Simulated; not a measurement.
CuSi2NH6O: results and run times by method

CuSi2NH6O has 11 atoms, and is taken here as neutral and with spin multiplicity 1. A run at the r²SCAN-D4/def2-SVP level (125 basis functions) took 3.9 s, on 2 threads of an Arm Neoverse V2.

Neighbour distances include: Cu–Si 2.26 Å, Si–O 1.63 Å, Si–N 1.72 Å, Cu–H 1.55 Å. No bond of normal length joins CuSiNH4O and SiH2, which come within 3.20 Å. Single points, computed with an electronic-structure code. Each one ran with 2 threads of an Arm Neoverse V2.

Method     Basis                     Energy (hartree)  HOMO–LUMO gap (eV)  Wall time  Notes
r²SCAN-D4  def2-SVP (125 functions)  −2352.40308       1.79                3.9 s      no search from other starts
HF         STO-3G (52 functions)     −2322.47769       –                   1.9 s

No cost ratio is given, since the runs differ in settings.

The r²SCAN-D4/def2-SVP run was launched with:
    dft run input.yaml --threads 2 --pin off --max-ram 4350MiB --events-out events.jsonl --progress --plain --runs-dir runs

Each time is the wall time of a single run on a host shared with other jobs, which makes it rough. The program was a development build of December 2026, and later builds may differ in speed. Unless noted, its times include a search for a lower state from other starts. The results hold for the settings shown, and need not be converged.
